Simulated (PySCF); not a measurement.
# The cost of calculations on C6H15N

C6H15N (SMILES CCC(CC)NC) has 22 atoms, and is taken here as neutral and with spin multiplicity 1. An NMR calculation at the PBE0/pcSseg-1 level (194 basis functions) took 22 s in PySCF, on 1 thread of an Intel Xeon 6975P-C (Granite Rapids). Every run below took under a minute.

Neighbour distances: C–N 1.45 to 1.46 Å, C–C 1.52 to 1.54 Å, N–H 1.02 Å, C–H 1.09 to 1.10 Å. NMR calculation with field gradients, computed with PySCF 2.14.0 (with in-house routines). Settings: pcSseg-1 (194 functions); density fitting; continuum solvent, chloroform. PBE0 took 22 s on 1 thread of an Intel Xeon 6975P-C (Granite Rapids). Result: mean C shielding 155.1 ppm, mean H shielding 30.33 ppm, HOMO–LUMO gap 7.86 eV.

Another geometry was used too. Neighbour distances: C–N 1.46 Å, C–C 1.53 to 1.54 Å, N–H 1.02 Å, C–H 1.09 to 1.10 Å. NMR calculation, computed with PySCF 2.14.0 (with in-house routines). Settings: def2-SVP (173 functions); density fitting. OLYP took 28 s on 1 thread of an Intel Xeon 6975P-C (Granite Rapids). Result: mean C shielding 161.8 ppm, mean H shielding 30.34 ppm, HOMO–LUMO gap 5.42 eV.

Each time is the wall time of a single run on a host shared with other jobs, which makes it rough. The results hold for the settings shown, and need not be converged.
